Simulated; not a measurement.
# How long does CCSDT(Q) take for ZrH2?

ZrH2 has 3 atoms, and is taken here with a charge of +1 and with spin multiplicity 2. A run at the CCSDT(Q)/def2-TZVPP level (84 basis functions) needed 1.8 min, on 1 thread of an Arm Neoverse V1. Every run below took under five minutes.

Neighbour distances: Zr–H 1.96 Å. Single points, computed with an electronic-structure code. Settings: core potential.

| Method | Basis | Energy (hartree) | Correlation energy (hartree) | Wall time | Hardware | Notes |
| --- | --- | --- | --- | --- | --- | --- |
| LDA | def2-TZVPP (84 functions) | −47.62308 | – | 17 s | 1 thread, Arm Neoverse V1 | unrestricted |
| PBE | def2-TZVPP (84 functions) | −47.79384 | – | 33 s | 1 thread, Arm Neoverse V1 | unrestricted |
| r²SCAN | def2-TZVPP (84 functions) | −47.81347 | – | 3.5 min | 1 thread, Arm Neoverse V1 | unrestricted |
| HF | def2-TZVPP (84 functions) | −47.33373 | – | 2.8 s | 1 thread, Arm Neoverse V1 | unrestricted |
| B3LYP | def2-TZVPP (84 functions) | −47.82262 | – | 43 s | 1 thread, Arm Neoverse V1 | unrestricted |
| PBE0 | def2-TZVPP (84 functions) | −47.78427 | – | 11 s | 1 thread, Arm Neoverse V1 | unrestricted |
| ωB97M-V | def2-TZVPP (84 functions) | −47.71427 | – | 27 s | 1 thread, Arm Neoverse V1 | unrestricted |
| B2PLYP | def2-TZVPP (84 functions) | −47.64876 | – | 9.5 s | 1 thread, Arm Neoverse V1 | 4 frozen orbitals; unrestricted |
| MP2 | def2-mTZVP (39 functions) | −47.48480 | −0.16810 | 1.5 s | 1 thread, Arm Neoverse V1 | no frozen orbitals; restricted open-shell; also forces |
| RPA@PBE | def2-TZVPP (84 functions) | −47.49044 | −0.17846 | 51 s | 1 thread, Arm Neoverse V1 | 4 frozen orbitals; unrestricted |
| CCSD(T) | def2-TZVPP (84 functions) | −47.41591 | −0.08218 | 16 s | 1 thread, Arm Neoverse V1 | 4 frozen orbitals; unrestricted |
| CCSD(T) | def2-QZVPP (141 functions) | −47.42318 | −0.08528 | 22 s | 1 × NVIDIA H100 + 2 threads, AMD EPYC 7R13 (Zen 3) | 4 frozen orbitals; unrestricted |
| CCSDT | def2-TZVP (52 functions) | −47.40070 | −0.07023 | 1.9 min | 1 thread, Arm Neoverse V1 | 4 frozen orbitals; unrestricted; also forces |
| CCSDT(Q) | def2-TZVPP (84 functions) | −47.41629 | −0.08257 | 1.8 min | 1 thread, Arm Neoverse V1 | 4 frozen orbitals; unrestricted |
| CCSDTQ | def2-TZVP (52 functions) | −47.39892 | −0.07047 | 14 s | 1 × NVIDIA H100 + 2 threads, AMD EPYC 7R13 (Zen 3) | 4 frozen orbitals; restricted open-shell |
| full CI | def2-SVP (41 functions) | −47.38244 | – | 23 s | 1 thread, Arm Neoverse V1 | 4 frozen orbitals; restricted open-shell |

No ratio to PBE/def2-TZVPP is drawn for the higher levels, because of different hardware or settings or searches for a lower state. ⟨S²⟩ of the unrestricted determinant reaches 0.94, against 0.75 for a pure spin state. CCSDT(Q)/def2-TZVPP lies 0.38 millihartree below CCSD(T)/def2-TZVPP.

The CCSDT(Q)/def2-TZVPP run was launched with `dft run in.yaml --threads 1 --pin off --events-out ev --progress --plain --max-ram 2393MiB`.

Each time is the wall time of a single run on a shared host, where other jobs can slow it. Other jobs may have used the GPU too. The times of the program are those of a development build of December 2026. Unless noted, its times include a search for a lower state from other starts. The results hold for the settings shown, and need not be converged.
